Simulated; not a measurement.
# What PBE0 and CCSD(T) cost for C3H9KN

C3H9KN (SMILES CC(C)[NH2+][K]) has 14 atoms, and is taken here with a charge of +1 and with spin multiplicity 1. A run at the CCSD(T)/def2-SVP level (125 basis functions) finished in 8.1 s, on 2 threads of an AMD EPYC 9R45 (Zen 5). Every run below took under ten seconds.

Neighbour distances include: K–N 2.72 Å, C–N 1.48 Å, C–C 1.52 Å, N–H 1.02 Å. Single points, computed with an electronic-structure code. Each one ran with 2 threads of an AMD EPYC 9R45 (Zen 5).

| Method | Basis | Energy (hartree) | Correlation energy (hartree) | HOMO–LUMO gap (eV) | Wall time | Notes |
| --- | --- | --- | --- | --- | --- | --- |
| PBE0 | def2-SVPD (179 functions) | −773.70059 | – | 7.16 | 3.3 s | also forces |
| MP2 | def2-TZVPP (283 functions) | −773.30491 | −0.90908 | – | 3.9 s | 9 frozen orbitals |
| CCSD(T) | def2-SVP (125 functions) | −772.86826 | −0.73755 | – | 8.1 s | 9 frozen orbitals |

No ratio to PBE0/def2-SVPD is drawn for MP2/def2-TZVPP or CCSD(T)/def2-SVP, since the runs differ in settings.

The CCSD(T)/def2-SVP run was launched with `dft run input.yaml --threads 2 --pin off --max-ram 4350MiB --events-out events.jsonl --progress --plain --runs-dir runs`.

Each time is the wall time of a single run on a host shared with other jobs, which makes it rough. The program was a development build of December 2026, and later builds may differ in speed. Unless noted, its times include a search for a lower state from other starts. Results belong to these settings; their convergence is not shown here.
